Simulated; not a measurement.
# How long does r²SCAN take for Zr2Te3O?

The system is a crystal of composition Zr2Te3O. A run at the r²SCAN level (6 atoms, 8×12×12 k mesh) needed 2.3 min, on 1 thread of an Intel Xeon 6975P-C (Granite Rapids).

Cell: 6 atoms, space group Amm2, edges of 5.428, 8.015 and 8.015 Å, angles of 25°, 90° and 90°, 24.58 Å³ per atom. Single points with forces and stress, computed with an electronic-structure code. Settings: an 8×12×12 k mesh; no spin polarisation. Hardware for each run: 1 thread of an Intel Xeon 6975P-C (Granite Rapids).
- PBE (plane waves to 420 eV with PAW; also bands on a path, DOS, Bader charges, populations and fields on a grid): 4.5 min; no gap, pressure 0.0 GPa, largest force 0.005 eV/Å
- r²SCAN (plane waves to 500 eV with PAW): 2.3 min; no gap, pressure −0.4 GPa, largest force 0.285 eV/Å

No cost ratio is given, since the runs differ in settings.

The r²SCAN run was launched with `dft run input.yaml --threads 1 --pin off --max-ram 2560MiB --backend cpu --events-out ev --progress --plain --runs-dir out`.

Each time is the wall time of a single run on a shared host, where other jobs can slow it. The program was a development build of December 2026, and later builds may differ in speed. Results belong to these settings; their convergence is not shown here.
